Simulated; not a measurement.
# Al3 at 11 levels of theory: results, times and hardware

Al3 has 3 atoms, and is taken here with a charge of −1 and with spin multiplicity 5, which need not be its ground state. A run at the CCSD(T)/def2-TZVPPD level (144 basis functions) finished in 5.0 s, on 4 threads of an Arm Neoverse V2, building on an earlier run. Every run below took under ten seconds.

Neighbour distances: Al–Al 2.69 Å. Single points, run with an electronic-structure code. Settings: unrestricted; no search from other starts. Each run used 4 threads of an Arm Neoverse V2.

| Method | Basis | Energy (hartree) | Correlation energy (hartree) | Wall time | Notes |
| --- | --- | --- | --- | --- | --- |
| LDA | def2-TZVPD (129 functions) | −724.14166 | – | 0.75 s | started from an earlier run |
| PBE-D4 | def2-TZVPD (129 functions) | −726.88377 | – | 1.5 s | started from an earlier run |
| r²SCAN-D4 | def2-TZVPD (129 functions) | −727.19350 | – | 4.3 s | started from an earlier run |
| HF | STO-3G (27 functions) | −716.42480 | – | 0.15 s |  |
| B3LYP-D4 | def2-TZVPD (129 functions) | −727.33409 | – | 2.0 s | started from an earlier run |
| HSE06-D4 | def2-TZVPD (129 functions) | −726.92512 | – | 2.0 s | started from an earlier run |
| LC-ωPBE | def2-TZVPD (129 functions) | −726.98630 | – | 2.2 s | started from an earlier run |
| B2PLYP | def2-TZVPD (129 functions) | −726.91084 | – | 2.8 s | 15 frozen orbitals; started from an earlier run |
| MP2 | def2-TZVPD (129 functions) | −725.91060 | −0.18255 | 1.2 s | 15 frozen orbitals; started from an earlier run |
| RPA@PBE | def2-TZVPD (129 functions) | −726.07032 | −0.37358 | 1.9 s | 15 frozen orbitals; started from an earlier run |
| CCSD(T) | def2-TZVPPD (144 functions) | −725.95839 | −0.23027 | 5.0 s | 15 frozen orbitals; started from an earlier run |

No ratio to PBE-D4/def2-TZVPD is drawn for the higher levels, because of different settings or a start from an earlier run. The highest filled level lies above zero in at least one run, where the extra charge is then held only by the finite basis.

The CCSD(T)/def2-TZVPPD run was launched with `dft run in.yaml --threads 4 --pin off --events-out ev --progress --plain --max-ram 3916MiB`.

Times are wall-clock times, each measured once on a shared host, where other jobs can slow it. The program was a development build of December 2026, and later builds may differ in speed. The results hold for the settings shown, and need not be converged.
